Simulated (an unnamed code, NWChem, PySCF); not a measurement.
The cost of calculations on InNH6

InNH6 (SMILES [NH3+][InH3-]) has 8 atoms, and is taken here as neutral and with spin multiplicity 1. A run at the CCSD(T)/def2-QZVPP level (319 basis functions) needed 12 s in the unnamed code, on one NVIDIA H100 GPU and 2 threads of an AMD EPYC 7R13 (Zen 3).

Neighbour distances: In–N 2.39 Å, In–H 1.74 Å, N–H 1.01 Å. Single points, run with the unnamed code. Settings: core potential.

Method     Basis                       Energy (hartree)  Correlation energy (hartree)  HOMO–LUMO gap (eV)  Dipole (D)  Wall time  Hardware                                            Notes
BLYP-D4    def2-TZVPP (165 functions)  −248.43295        –                             4.73                –           1.8 s      2 threads, AMD EPYC 7R13 (Zen 3)
revPBE-D4  def2-TZVPP (165 functions)  −248.54484        –                             4.85                –           3.2 s      2 threads, AMD EPYC 7R13 (Zen 3)
B97M-V     def2-TZVPP (165 functions)  −248.50442        –                             5.33                –           9.0 s      2 threads, AMD EPYC 7R13 (Zen 3)
r²SCAN-D4  def2-TZVPP (165 functions)  −248.54029        –                             5.72                4.78        3.7 s      2 threads, AMD EPYC 7R13 (Zen 3)                    also forces
HSE06-D4   def2-TZVPP (165 functions)  −248.42920        –                             5.99                –           4.9 s      2 threads, AMD EPYC 7R13 (Zen 3)
LC-ωPBE    def2-TZVPP (165 functions)  −248.51241        –                             11.28               –           2.4 s      2 threads, AMD EPYC 7R13 (Zen 3)
PBE0-D4    def2-TZVPP (165 functions)  −248.43490        –                             6.74                –           3.1 s      2 threads, AMD EPYC 7R13 (Zen 3)
B2PLYP     def2-TZVPP (165 functions)  −248.23565        –                             –                   –           7.5 s      2 threads, AMD EPYC 7R13 (Zen 3)                    5 frozen orbitals
RPA@PBE    def2-TZVPP (165 functions)  −247.99926        −0.87283                      –                   –           5.5 s      2 threads, AMD EPYC 7R13 (Zen 3)                    5 frozen orbitals
CCSD(T)    def2-TZVPP (165 functions)  −247.74695        −0.58637                      –                   –           8.0 s      1 × NVIDIA H100 + 2 threads, AMD EPYC 7R13 (Zen 3)  5 frozen orbitals
CCSD(T)    def2-QZVPP (319 functions)  −247.93464        −0.76966                      –                   –           12 s       1 × NVIDIA H100 + 2 threads, AMD EPYC 7R13 (Zen 3)  5 frozen orbitals

No ratio to BLYP-D4/def2-TZVPP is drawn for the higher levels, because of different hardware or settings or possibly different loads on the hosts. A busy host probably lengthened several of these runs.

Another geometry was used too. Neighbour distances: In–N 2.36 Å, In–H 1.69 Å, N–H 1.02 Å. The geometry need not be a minimum. Single points, run with PySCF 2.14.0.

Method   Basis                       Energy (hartree)  Correlation energy (hartree)  HOMO–LUMO gap (eV)  Dipole (D)  Hardware                         Notes
SVWN5    cc-pVTZ-PP (153 functions)  −247.67899        –                             4.81                4.89        1 thread, AMD EPYC 9R45 (Zen 5)  density fitting; core potential
r²SCAN   def2-SVPD (100 functions)   −248.46202        –                             5.74                4.85        1 thread, Intel Xeon at 2.7 GHz  core potential; also forces
HF       def2-SVP (70 functions)     −247.08103        –                             12.62               5.03        1 thread, Intel Xeon at 2.7 GHz  core potential; also forces
PBE0     def2-SVP (70 functions)     −248.35082        –                             7.10                5.08        1 thread, Intel Xeon at 2.7 GHz  core potential; also forces
MP2      3-21G (52 functions)        −5772.49630       −0.16213                      –                   –           1 thread, Intel Xeon at 2.7 GHz  19 frozen orbitals; also forces
CCSD(T)  def2-SVP (70 functions)     −247.42308        −0.34205                      –                   –           1 thread, Intel Xeon at 2.7 GHz  5 frozen orbitals; core potential

The geometry is the same as just above. Single points, computed with NWChem 7.3.0. Each one ran with 1 thread of an Intel Xeon Platinum 8259CL (Cascade Lake).

Method   Basis                      Energy (hartree)  Correlation energy (hartree)  HOMO–LUMO gap (eV)  Dipole (D)  Notes
r²SCAN   def2-SVPD (100 functions)  −248.46203        –                             –                   –           core potential; also forces
HF       def2-SVPD (100 functions)  −247.08498        –                             –                   –           core potential; also forces
PBE0     def2-SVP (70 functions)    −248.35082        –                             7.10                5.08        core potential; also forces
MP2      3-21G (52 functions)       −5772.49628       −0.16213                      –                   –           19 frozen orbitals; also forces
CCSD(T)  def2-SVP (70 functions)    −247.42308        −0.34205                      –                   –           5 frozen orbitals; core potential

No ratio to r²SCAN/def2-SVPD is drawn for PBE0/def2-SVP, MP2/3-21G or CCSD(T)/def2-SVP, since the runs differ in settings.

The CCSD(T)/def2-QZVPP run was launched with:
    dft run in.yaml --threads 2 --pin off --events-out ev --progress --plain --max-ram 32768MiB --backend cuda --devices 0, --max-vram 18GiB

Each time is the wall time of a single run on a shared host, where other jobs can slow it. Other jobs may have used the GPU too. The times of the unnamed code are those of a development build of December 2026. Unless noted, its times include a search for a lower state from other starts. The results hold for the settings shown, and need not be converged.
